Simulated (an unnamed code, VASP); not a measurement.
How long does r²SCAN take for InB2?

The system is a crystal of composition InB2. A relaxation of cell and atoms at the r²SCAN level (3 atoms, 6×6×6 k mesh) took 27 s in the unnamed code, on 1 thread of an Arm Neoverse V1.

Starting cell: 3 atoms, space group P6/mmm, edges of 3.340, 3.340 and 3.607 Å, angles of 90°, 90° and 120°, 11.62 Å³ per atom. Relaxation of cell and atoms, computed with the unnamed code. Settings: plane waves to 500 eV with PAW; a 6×6×6 k mesh; no spin polarisation. r²SCAN took 27 s on 1 thread of an Arm Neoverse V1. Result: relaxed volume 11.85 Å³/atom, no gap.

Starting cell: 3 atoms, space group P6/mmm, edges of 3.143, 3.143 and 4.188 Å, angles of 90°, 90° and 120°, 11.94 Å³ per atom. Relaxation of cell and atoms, run with VASP 6.6.1. Settings: plane waves to 600 eV with PAW (B, In_d); a 15×15×10 k mesh; no spin polarisation; PBE. Result: relaxed volume 11.98 Å³/atom, no gap.

The r²SCAN run was launched with:
    dft run input.yaml --threads 1 --pin off --max-ram 2560MiB --backend cpu --events-out ev --progress --plain --runs-dir out

Each time is the wall time of a single run on a shared host, where other jobs can slow it. The unnamed code was a development build of December 2026, and later builds may differ in speed. The results hold for the settings shown, and need not be converged.
